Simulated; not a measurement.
# How long does CCSD(T) take for InGePH4?

InGePH4 (SMILES [PH2][GeH2][In]) has 7 atoms, and is taken here as neutral and with spin multiplicity 1. A run at the CCSD(T)/def2-TZVP level (159 basis functions) took 56 s, on 2 threads of an Arm Neoverse V1. Every run below took under a minute.

Neighbour distances: In–Ge 3.16 Å, Ge–P 2.46 Å, Ge–H 1.78 to 1.79 Å, P–H 1.41 Å. Single points, run with an electronic-structure code. Each one ran with 2 threads of an Arm Neoverse V1.

| Method | Basis | Energy (hartree) | Wall time | Notes |
| --- | --- | --- | --- | --- |
| r²SCAN-D4 | def2-SVP (96 functions) | −2610.56023 | 2.1 s | no search from other starts; core potential |
| HF | STO-3G (58 functions) | −8073.74574 | 0.52 s |  |

No ratio is drawn from the two times, since the runs differ in settings.

Another geometry was used too. Neighbour distances: In–Ge 2.99 Å, Ge–P 2.45 Å, Ge–H 1.64 to 1.66 Å, P–H 1.43 to 1.45 Å. Single point, computed with an electronic-structure code. Settings: def2-TZVP (159 functions); core potential. CCSD(T) (18 frozen orbitals) took 56 s on 2 threads of an Arm Neoverse V1. Result: energy −2608.38710 hartree, correlation energy −0.73829 hartree.

The CCSD(T)/def2-TZVP run was launched with `dft run input.yaml --threads 2 --pin off --max-ram 4350MiB --events-out events.jsonl --progress --plain --runs-dir runs`.

Each time is the wall time of a single run on a host shared with other jobs, which makes it rough. The program was a development build of December 2026, and later builds may differ in speed. Unless noted, its times include a search for a lower state from other starts. Results belong to these settings; their convergence is not shown here.
